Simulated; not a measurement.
# Si32O: results and run times by method

The system is a supercell of composition Si32O. A run at the HSE06 level (33 atoms, 1×1×1 shifted k mesh) took 14 s, on one NVIDIA H100 GPU and 2 threads of an AMD EPYC 7R13 (Zen 3). Every run below took under a minute.

Cell: 33 atoms, edges of 9.474 Å, angles of 109.5°, 19.84 Å³ per atom. Single points with forces, run with an electronic-structure code. Settings: no spin polarisation. Hardware for each run: one NVIDIA H100 GPU and 2 threads of an AMD EPYC 7R13 (Zen 3).

| Method | Basis | k mesh | Gap (eV) | Largest force (eV/Å) | Wall time |
| --- | --- | --- | --- | --- | --- |
| LDA | PAW (an earlier set), 420 eV | 1×1×1 shifted | 1.79 | 0.306 | 3.3 s |
| PBE | PAW (an earlier set), 420 eV | 2×2×2 shifted | 1.27 | 0.165 | 4.7 s |
| r²SCAN | PAW (an earlier set), 500 eV | 1×1×1 shifted | 2.13 | 0.459 | 6.9 s |
| HSE06 | PAW (an earlier set), 420 eV | 1×1×1 shifted | 2.63 | 0.525 | 14 s |

No ratio to PBE is drawn for r²SCAN or HSE06, since the runs differ in settings. The gap is 0.84 eV wider with HSE06 than with LDA. At one k point in this cell, the results of HSE06 may be off.

Each time is the wall time of a single run on a host shared with other jobs, which makes it rough. Other jobs may have used the GPU too. The times of the program are those of a development build of December 2026. Gaps lie between the cell's highest filled and lowest empty level on the k mesh. The 1×1×1 mesh is coarse, and a denser one would cost more. Results belong to these settings; their convergence is not shown here.
